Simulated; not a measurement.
# GaSi2H6O2F: results and run times by method

GaSi2H6O2F has 12 atoms, and is taken here as neutral and with spin multiplicity 1. A run at the r²SCAN-D4/def2-SVP level (140 basis functions) took 1.8 s, on 2 threads of an Intel Xeon 6975P-C (Granite Rapids). Every run below took under ten seconds.

Neighbour distances include: Ga–F 2.20 Å, Ga–O 1.80 Å, Si–F 1.70 Å, Si–O 1.58 to 1.68 Å. Single points, computed with an electronic-structure code. Each one ran with 2 threads of an Intel Xeon 6975P-C (Granite Rapids).

| Method | Basis | Energy (hartree) | HOMO–LUMO gap (eV) | Wall time | Notes |
| --- | --- | --- | --- | --- | --- |
| r²SCAN-D4 | def2-SVP (140 functions) | −2757.14547 | 5.94 | 1.8 s | no search from other starts |
| HF | STO-3G (57 functions) | −2721.44099 | – | 0.34 s |  |

No cost ratio is given, since the runs differ in settings.

The r²SCAN-D4/def2-SVP run was launched with `dft run input.yaml --threads 2 --pin off --max-ram 6090MiB --events-out events.jsonl --progress --plain --runs-dir runs`.

Each time is the wall time of a single run on a shared host, where other jobs can slow it. The times of the program are those of a development build of December 2026. Unless noted, its times include a search for a lower state from other starts. The results hold for the settings shown, and need not be converged.
